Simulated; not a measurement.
# The cost of calculations on C10H24F2HfN6

C10H24F2HfN6 has 43 atoms, and is taken here as neutral and with spin multiplicity 1. A run at the RPA@PBE/def2-SVP level (404 basis functions) finished in 9.5 s, on one NVIDIA H100 GPU and 2 threads of an AMD EPYC 7R13 (Zen 3), building on an earlier run.

Neighbour distances include: Hf–F 1.95 Å, Hf–N 2.22 to 2.26 Å, Hf–C 2.69 Å, C–N 1.34 to 1.45 Å. Single points, run with an electronic-structure code. Settings: no search from other starts; core potential; started from an earlier run. Each run used one NVIDIA H100 GPU and 2 threads of an AMD EPYC 7R13 (Zen 3).

| Method | Basis | Energy (hartree) | Correlation energy (hartree) | HOMO–LUMO gap (eV) | Dipole (D) | Wall time | Notes |
| --- | --- | --- | --- | --- | --- | --- | --- |
| PBE-D4 | def2-TZVP (742 functions) | −971.31666 | – | 3.89 | 6.88 | 9.0 s | density fitting; also forces |
| revPBE-D4 | def2-TZVP (742 functions) | −972.24694 | – | 3.94 | – | 8.5 s | density fitting |
| B97M-V | def2-TZVP (742 functions) | −972.26388 | – | 4.46 | – | 14 s | density fitting |
| r²SCAN-D4 | def2-TZVP (742 functions) | −971.90867 | – | 4.33 | 7.05 | 14 s | density fitting; also forces |
| PBE0-D4 | def2-TZVP (742 functions) | −971.34285 | – | 6.03 | – | 12 s | density fitting |
| r²SCAN0-D4 | def2-TZVP (742 functions) | −971.75087 | – | 6.33 | – | 12 s | density fitting |
| MP2 | def2-SVP (404 functions) | −968.29273 | −3.01860 | – | – | 4.8 s | 18 frozen orbitals |
| RPA@PBE | def2-SVP (404 functions) | −969.82962 | −4.75699 | – | – | 9.5 s | 18 frozen orbitals |

No ratio to PBE-D4/def2-TZVP is drawn for the higher levels, because of different settings or a start from an earlier run.

The RPA@PBE/def2-SVP run was launched with `dft run in.yaml --threads 2 --pin off --events-out ev --progress --plain --max-ram 32768MiB --backend cuda --devices 0, --max-vram 18GiB`.

Each time is the wall time of a single run on a host shared with other jobs, which makes it rough. Other jobs may have used the GPU too. The times of the program are those of a development build of December 2026. Results belong to these settings; their convergence is not shown here.
